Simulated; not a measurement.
# What r²SCAN and CCSD(T) cost for InSiNH6

InSiNH6 (SMILES [NH2][InH][SiH3]) has 9 atoms, and is taken here as neutral and with spin multiplicity 1. A run at the CCSD(T)/def2-TZVP level (154 basis functions) needed 39 s, on 2 threads of an Arm Neoverse V2.

Neighbour distances include: In–Si 2.58 Å, In–N 2.04 Å, In–H 1.77 Å, Si–H 1.47 Å. Single points, computed with an electronic-structure code. Each run used 2 threads of an Arm Neoverse V2.
- r²SCAN-D4 (def2-SVP, 88 functions; no search from other starts; core potential): 1.5 s; energy −537.84074 hartree, HOMO–LUMO gap 3.93 eV
- HF (STO-3G, 47 functions): 0.36 s; energy −6025.72625 hartree

No cost ratio is given, since the runs differ in settings.

Another geometry was used too. Neighbour distances include: In–Si 2.57 Å, In–N 2.02 Å, In–H 1.73 Å, Si–H 1.50 Å. Single point, run with an electronic-structure code. Settings: def2-TZVP (154 functions); core potential. CCSD(T) (10 frozen orbitals) took 39 s on 2 threads of an Arm Neoverse V2. Result: energy −536.78875 hartree, correlation energy −0.67890 hartree.

The CCSD(T)/def2-TZVP run was launched with `dft run input.yaml --threads 2 --pin off --max-ram 4350MiB --events-out events.jsonl --progress --plain --runs-dir runs`.

Each time is the wall time of a single run on a shared host, where other jobs can slow it. The times of the program are those of a development build of December 2026. Unless noted, its times include a search for a lower state from other starts. The results hold for the settings shown, and need not be converged.
